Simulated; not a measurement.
# How long does r²SCAN take for Si3H3F?

Si3H3F (SMILES F[SiH2][SiH]=[Si]) has 7 atoms, and is taken here as neutral and with spin multiplicity 3, which need not be its ground state. A run at the r²SCAN-D4/def2-SVP level (83 basis functions) took 2.9 s, on 2 threads of an Intel Xeon Platinum 8259CL (Cascade Lake). Every run below took under ten seconds.

Neighbour distances: Si–Si 2.21 to 2.30 Å, Si–F 1.63 Å, Si–H 1.47 to 1.51 Å. Single points, run with an electronic-structure code. Settings: unrestricted. Hardware for each run: 2 threads of an Intel Xeon Platinum 8259CL (Cascade Lake).

| Method | Basis | Energy (hartree) | Wall time | Notes |
| --- | --- | --- | --- | --- |
| r²SCAN-D4 | def2-SVP (83 functions) | −969.57793 | 2.9 s | no search from other starts |
| HF | STO-3G (35 functions) | −956.47099 | 0.95 s |  |

No ratio is drawn from the two times, since the runs differ in settings.

The r²SCAN-D4/def2-SVP run was launched with `dft run input.yaml --threads 2 --pin off --max-ram 4350MiB --events-out events.jsonl --progress --plain --runs-dir runs`.

Times are wall-clock times, each measured once on a shared host, where other jobs can slow it. The times of the program are those of a development build of December 2026. Unless noted, its times include a search for a lower state from other starts. Results belong to these settings; their convergence is not shown here.
